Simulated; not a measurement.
Timings for C2H6F2: PBE, CCSD(T) and more

C2H6F2 (SMILES C.FCF) has 10 atoms, and is taken here as neutral and with spin multiplicity 1. A run at the CCSD(T)/def2-TZVPPD level (256 basis functions) took 2.2 min, on 4 threads of an Arm Neoverse V1. Every run below took under five minutes.

Neighbour distances: C–F 1.35 Å, C–H 1.09 Å. No bond of normal length joins CH4 and CH2F2, which come within 2.87 Å. Single points, computed with an electronic-structure code. Hardware for each run: 4 threads of an Arm Neoverse V1.

Method     Basis                        Energy (hartree)  Correlation energy (hartree)  Wall time  Notes
BLYP-D4    def2-TZVPPD (256 functions)  −279.57122        –                             1.7 s
PBE-D4     def2-TZVPPD (256 functions)  −279.32249        –                             1.6 s
B97M-V     def2-TZVPPD (256 functions)  −279.55125        –                             6.5 s
r²SCAN-D4  def2-TZVPPD (256 functions)  −279.49023        –                             2.9 s
HF         STO-3G (26 functions)        −274.35115        –                             0.10 s
B3LYP-D4   def2-TZVPPD (256 functions)  −279.64233        –                             2.0 s
HSE06-D4   def2-TZVPPD (256 functions)  −279.32224        –                             2.0 s
ωB97M-V    def2-TZVPPD (256 functions)  −279.51957        –                             6.0 s
B2PLYP     def2-TZVPPD (256 functions)  −279.44306        –                             4.0 s      4 frozen orbitals
MP2        def2-QZVPPD (456 functions)  −279.17754        −0.94171                      14 s       4 frozen orbitals
CCSD(T)    def2-TZVPPD (256 functions)  −279.15727        −0.93336                      2.2 min    4 frozen orbitals

At the same numerical settings on the same kind of machine, ωB97M-V/def2-TZVPPD took about 3.9 times as long as PBE-D4/def2-TZVPPD, B2PLYP/def2-TZVPPD about 2.6 times and CCSD(T)/def2-TZVPPD about 86 times. No ratio to PBE-D4/def2-TZVPPD is drawn for MP2/def2-QZVPPD, since the runs differ in settings.

The CCSD(T)/def2-TZVPPD run was launched with:
    dft run in.yaml --threads 4 --pin off --events-out ev --progress --plain --max-ram 9574MiB

Each time is the wall time of a single run on a shared host, where other jobs can slow it. The times of the program are those of a development build of December 2026. Unless noted, its times include a search for a lower state from other starts. Results belong to these settings; their convergence is not shown here.
